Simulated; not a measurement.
# How long does CCSD(T) take for Au2S2?

Au2S2 has 4 atoms, and is taken here with a charge of −1 and with spin multiplicity 2. A run at the CCSD(T)/def2-SVPD level (124 basis functions) needed 2.1 min, on 4 threads of an Arm Neoverse V1, building on an earlier run. Every run below took under five minutes.

Neighbour distances: Au–Au 2.86 Å, Au–S 2.43 Å. Single points, computed with an electronic-structure code. Settings: unrestricted; no search from other starts; core potential; started from an earlier run. Each run used 4 threads of an Arm Neoverse V1.

| Method | Basis | Energy (hartree) | Correlation energy (hartree) | Wall time | Notes |
| --- | --- | --- | --- | --- | --- |
| LDA | def2-TZVPD (178 functions) | −1064.92884 | – | 2.1 s |  |
| PBE-D4 | def2-TZVPD (178 functions) | −1067.78071 | – | 4.6 s | also forces |
| r²SCAN-D4 | def2-TZVPD (178 functions) | −1068.08722 | – | 11 s |  |
| HF | def2-TZVPD (178 functions) | −1064.74219 | – | 9.5 s |  |
| PBE0-D4 | def2-TZVPD (178 functions) | −1067.73101 | – | 11 s |  |
| CCSD(T) | def2-SVPD (124 functions) | −1065.51499 | −1.04979 | 2.1 min | 10 frozen orbitals |

No ratio to PBE-D4/def2-TZVPD is drawn for r²SCAN-D4/def2-TZVPD, PBE0-D4/def2-TZVPD or CCSD(T)/def2-SVPD, since the runs differ in settings.

The CCSD(T)/def2-SVPD run was launched with `dft run in.yaml --threads 4 --pin off --events-out ev --progress --plain --max-ram 3916MiB`.

Each time is the wall time of a single run on a shared host, where other jobs can slow it. The program was a development build of December 2026, and later builds may differ in speed. Results belong to these settings; their convergence is not shown here.
